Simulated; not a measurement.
# What PBEsol and r²SCAN cost for SbOBr

The system is a crystal of composition SbOBr. A relaxation of cell and atoms at the r²SCAN+rVV10 level (6 atoms, 12×12×2 k mesh) took 70 s, on 2 threads of an AMD EPYC 7R13 (Zen 3).

Starting cell: 6 atoms, space group P6_3mc, edges of 3.662, 3.662 and 11.487 Å, angles of 90°, 90° and 120°, 22.23 Å³ per atom. Relaxation of cell and atoms, computed with an electronic-structure code. Settings: plane waves to 500 eV with PAW; a 12×12×2 k mesh; no spin polarisation. r²SCAN+rVV10 took 70 s on 2 threads of an AMD EPYC 7R13 (Zen 3). Result: relaxed volume 21.40 Å³/atom, gap 1.52 eV.

Starting cell: 12 atoms, space group P1, edges of 7.395, 3.669 and 11.373 Å, angles of 90.2°, 89.9° and 120.4°, 22.19 Å³ per atom. Relaxation of cell and atoms, run with an electronic-structure code. Settings: plane waves to 420 eV with PAW; a 6×6×2 k mesh; no spin polarisation. PBEsol took 16 min on one NVIDIA H100 GPU and 2 threads of an AMD EPYC 7R13 (Zen 3). Result: relaxed volume 28.84 Å³/atom, gap 2.45 eV.

The r²SCAN+rVV10 run was launched with `dft run input.yaml --threads 2 --pin off --max-ram 20275MiB --backend cpu --events-out ev --progress --plain --runs-dir out`.

Each time is the wall time of a single run on a host shared with other jobs, which makes it rough. Other jobs may have used the GPU too. The program was a development build of December 2026, and later builds may differ in speed. Gaps are read on the k mesh, which can miss the band edges. Results belong to these settings; their convergence is not shown here.
